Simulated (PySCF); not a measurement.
# N2H8O: results and run times by method

N2H8O (SMILES N.N.O) has 11 atoms, and is taken here as neutral and with spin multiplicity 1. An NMR calculation at the PBE0/pcSseg-2 level (220 basis functions) needed 10 s in PySCF, on 1 thread of an AMD EPYC 9R45 (Zen 5). Every run below took under a minute.

Neighbour distances: O–H 0.96 to 0.98 Å, N–H 1.01 to 1.02 Å. No bond of normal length joins H2O, NH3 and NH3, which come within 1.86 Å. NMR calculation with field gradients, computed with PySCF 2.14.0 (with in-house routines). Settings: pcSseg-2 (220 functions); density fitting. PBE0 took 10 s on 1 thread of an AMD EPYC 9R45 (Zen 5). Result: mean H shielding 29.67 ppm, HOMO–LUMO gap 8.05 eV.

Another geometry was used too. Neighbour distances: O–H 0.96 to 0.99 Å, N–H 1.02 to 1.03 Å. No bond of normal length joins H2O, NH3 and NH3, which come within 1.82 Å. TDDFT calculation with polarisability, run with PySCF 2.14.0 (with in-house routines). Settings: def2-SVPD (127 functions); density fitting. CAM-B3LYP (6 singlets and 2 triplets) took 10 s on 1 thread of an Arm Neoverse V1. Result: lowest singlet excitation 7.04 eV, HOMO–LUMO gap 10.38 eV.

Each time is the wall time of a single run on a host shared with other jobs, which makes it rough. Results belong to these settings; their convergence is not shown here.
